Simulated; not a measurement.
# How long does r²SCAN take for C2H4Al2?

C2H4Al2 has 8 atoms, and is taken here as neutral and with spin multiplicity 3, which need not be its ground state. A run at the r²SCAN-D4/def2-SVP level (84 basis functions) needed 5.1 s, on 2 threads of an Intel Xeon at 2.5 GHz (Skylake/Cascade Lake). Every run below took under ten seconds.

Neighbour distances include: Al–Al 2.75 Å, Al–C 1.99 to 2.41 Å, C–C 1.30 Å, Al–H 1.55 to 1.62 Å. Single points, run with an electronic-structure code. Settings: unrestricted. Hardware for each run: 2 threads of an Intel Xeon at 2.5 GHz (Skylake/Cascade Lake).

| Method | Basis | Energy (hartree) | Wall time | Notes |
| --- | --- | --- | --- | --- |
| r²SCAN-D4 | def2-SVP (84 functions) | −562.98076 | 5.1 s | no search from other starts |
| HF | STO-3G (32 functions) | −554.93093 | 1.4 s |  |

No ratio is drawn from the two times, since the runs differ in settings. ⟨S²⟩ of the unrestricted determinant reaches 2.24, against 2.00 for a pure spin state.

The r²SCAN-D4/def2-SVP run was launched with `dft run input.yaml --threads 2 --pin off --max-ram 4350MiB --events-out events.jsonl --progress --plain --runs-dir runs`.

Times are wall-clock times, each measured once on a host shared with other jobs, which makes it rough. The program was a development build of December 2026, and later builds may differ in speed. Unless noted, its times include a search for a lower state from other starts. Results belong to these settings; their convergence is not shown here.
